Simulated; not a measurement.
How long does RPA@PBE take for Cs7?

Cs7 has 7 atoms, and is taken here with a charge of −1 and with spin multiplicity 1. A run at the RPA@PBE/def2-TZVPD level (224 basis functions) finished in 22 s, on 4 threads of an Arm Neoverse V1, building on an earlier run. Every run below took under a minute.

Neighbour distances: Cs–Cs 4.95 to 6.02 Å. Single points, run with an electronic-structure code. Settings: def2-TZVPD (224 functions); no search from other starts; core potential; started from an earlier run. Hardware for each run: 4 threads of an Arm Neoverse V1.

Method   Energy (hartree)  Correlation energy (hartree)  HOMO–LUMO gap (eV)  Wall time  Notes
PBE      −141.15894        –                             0.30                11 s       also forces
revPBE   −141.32529        –                             0.30                11 s
r²SCAN   −141.14486        –                             0.35                23 s
B3LYP    −141.14856        –                             0.72                16 s
BHLYP    −140.66502        –                             1.38                16 s
PBE0     −141.09710        –                             0.84                15 s
MP2      −139.82960        −0.83543                      –                   7.0 s      no frozen orbitals
RPA@PBE  −140.26752        −1.30582                      –                   22 s       no frozen orbitals

No ratio to PBE is drawn for the higher levels, since the runs differ in settings.

The RPA@PBE run was launched with:
    dft run in.yaml --threads 4 --pin off --events-out ev --progress --plain --max-ram 4787MiB

Each time is the wall time of a single run on a host shared with other jobs, which makes it rough. The times of the program are those of a development build of December 2026. Results belong to these settings; their convergence is not shown here.
